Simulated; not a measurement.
# The cost of calculations on Ge6

Ge6 has 6 atoms, and is taken here as neutral and with spin multiplicity 1. A run at the PBE-QIDH/def2-TZVP level (288 basis functions) needed 28 s, on 4 threads of an Arm Neoverse V2, building on an earlier run. Every run below took under a minute.

Neighbour distances: Ge–Ge 2.52 to 2.80 Å. Single points, run with an electronic-structure code. Settings: def2-TZVP (288 functions); no search from other starts. Hardware for each run: 4 threads of an Arm Neoverse V2.
- PBE-D4 (started from an earlier run): 6.0 s; energy −12460.31308 hartree, HOMO–LUMO gap 0.78 eV
- PBE0-D4: 18 s; energy −12460.59776 hartree, HOMO–LUMO gap 2.13 eV
- PBE-QIDH (54 frozen orbitals; started from an earlier run): 28 s; energy −12458.60341 hartree

No ratio to PBE-D4 is drawn for PBE0-D4 or PBE-QIDH, because of different settings or a start from an earlier run.

The PBE-QIDH run was launched with `dft run in.yaml --threads 4 --pin off --events-out ev --progress --plain --max-ram 4787MiB`.

Times are wall-clock times, each measured once on a shared host, where other jobs can slow it. The times of the program are those of a development build of December 2026. The results hold for the settings shown, and need not be converged.
